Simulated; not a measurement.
# Ga4SnCl3: results and run times by method

The system is a periodic cell of composition Ga4SnCl3. A run at the r²SCAN level (8 atoms, 6×6×6 k mesh) finished in 8.3 min, on 1 thread of an Intel Xeon 6975P-C (Granite Rapids).

Cell: 8 atoms, edges of 5.912, 5.915 and 5.975 Å, angles of 91.1°, 90.6° and 90.1°, 26.11 Å³ per atom. Single points with forces and stress, run with an electronic-structure code. Settings: no spin polarisation. Each one ran with 1 thread of an Intel Xeon 6975P-C (Granite Rapids).

| Method | Basis | k mesh | Gap (eV) | Pressure (GPa) | Largest force (eV/Å) | Wall time | Notes |
| --- | --- | --- | --- | --- | --- | --- | --- |
| PBE | PAW, 420 eV | 4×4×4 | none | −0.5 | 0.035 | 16 s |  |
| r²SCAN | PAW, 500 eV | 6×6×6 | none | −1.3 | 0.173 | 8.3 min | also bands on a path, DOS, Bader charges, populations and fields on a grid |

No cost ratio is given, since the runs differ in settings.

The r²SCAN run was launched with `dft run input.yaml --threads 1 --pin off --max-ram 2560MiB --backend cpu --events-out ev --progress --plain --runs-dir out`.

Times are wall-clock times, each measured once on a shared host, where other jobs can slow it. The program was a development build of December 2026, and later builds may differ in speed. The results hold for the settings shown, and need not be converged.
